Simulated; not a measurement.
# Timings for MoO3Br: PBE, PBE0 and more

MoO3Br has 5 atoms, and is taken here as neutral and with spin multiplicity 2. A run at the PBE0-D4/def2-TZVPD level (217 basis functions) needed 17 s, on 4 threads of an Arm Neoverse V2, building on an earlier run. Every run below took under a minute.

Neighbour distances: Mo–Br 2.52 Å, Mo–O 1.73 Å. Single points, computed with an electronic-structure code. Settings: def2-TZVPD (217 functions); unrestricted; no search from other starts; core potential; started from an earlier run. Each run used 4 threads of an Arm Neoverse V2.

| Method | Energy (hartree) | Wall time |
| --- | --- | --- |
| PBE-D4 | −2867.69863 | 13 s |
| r²SCAN-D4 | −2868.17531 | 50 s |
| PBE0-D4 | −2867.67775 | 17 s |

No ratio to PBE-D4 is drawn for r²SCAN-D4 or PBE0-D4, because of a start from an earlier run.

The PBE0-D4 run was launched with `dft run in.yaml --threads 4 --pin off --events-out ev --progress --plain --max-ram 3916MiB`.

Times are wall-clock times, each measured once on a shared host, where other jobs can slow it. The program was a development build of December 2026, and later builds may differ in speed. The results hold for the settings shown, and need not be converged.
